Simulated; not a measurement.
# C2H9BO at 12 levels of theory: results, times and hardware

C2H9BO has 13 atoms, and is taken here as neutral and with spin multiplicity 1. A run at the CCSD(T)/def2-TZVPP level (250 basis functions) needed 35 s, on 4 threads of an Intel Xeon 6975P-C (Granite Rapids). Every run below took under a minute.

Neighbour distances include: C–O 1.43 Å, B–O 1.67 Å, B–C 1.59 Å, O–H 0.96 Å. The geometry need not be a minimum. Single points, run with an electronic-structure code. Each run used 4 threads of an Intel Xeon 6975P-C (Granite Rapids).

| Method | Basis | Energy (hartree) | Correlation energy (hartree) | HOMO–LUMO gap (eV) | Wall time | Notes |
| --- | --- | --- | --- | --- | --- | --- |
| LDA | def2-TZVPP (250 functions) | −180.12892 | – | – | 0.60 s |  |
| PBE-D4 | def2-TZVPP (250 functions) | −181.51042 | – | – | 1.1 s |  |
| B97M-V | def2-TZVPP (250 functions) | −181.74241 | – | – | 3.6 s |  |
| r²SCAN-D4 | def2-TZVPP (250 functions) | −181.64534 | – | – | 1.7 s |  |
| HF | STO-3G (29 functions) | −178.26801 | – | – | 0.10 s |  |
| B3LYP-D4 | def2-TZVPP (250 functions) | −181.78278 | – | – | 1.3 s |  |
| PBE0-D4 | def2-TZVPP (250 functions) | −181.53766 | – | 7.75 | 1.2 s |  |
| ωB97M-V | def2-TZVPP (250 functions) | −181.65334 | – | – | 3.3 s |  |
| PBE-QIDH | def2-TZVPP (250 functions) | −181.51073 | – | – | 2.6 s | 4 frozen orbitals |
| MP2 | def2-QZVPP (498 functions) | −181.36242 | −0.78311 | – | 13 s | 4 frozen orbitals |
| RPA@PBE | def2-TZVPP (250 functions) | −181.77426 | −1.24460 | – | 2.6 s | 4 frozen orbitals |
| CCSD(T) | def2-TZVPP (250 functions) | −181.37879 | −0.80842 | – | 35 s | 4 frozen orbitals |

At the same numerical settings on the same kind of machine, PBE-QIDH/def2-TZVPP took about 2.4 times as long as PBE-D4/def2-TZVPP, RPA@PBE/def2-TZVPP about 2.4 times and CCSD(T)/def2-TZVPP about 33 times. No ratio to PBE-D4/def2-TZVPP is drawn for MP2/def2-QZVPP, since the runs differ in settings.

The CCSD(T)/def2-TZVPP run was launched with `dft run in.yaml --threads 4 --pin off --events-out ev --progress --plain --max-ram 9574MiB`.

Each time is the wall time of a single run on a host shared with other jobs, which makes it rough. The program was a development build of December 2026, and later builds may differ in speed. Unless noted, its times include a search for a lower state from other starts. Results belong to these settings; their convergence is not shown here.
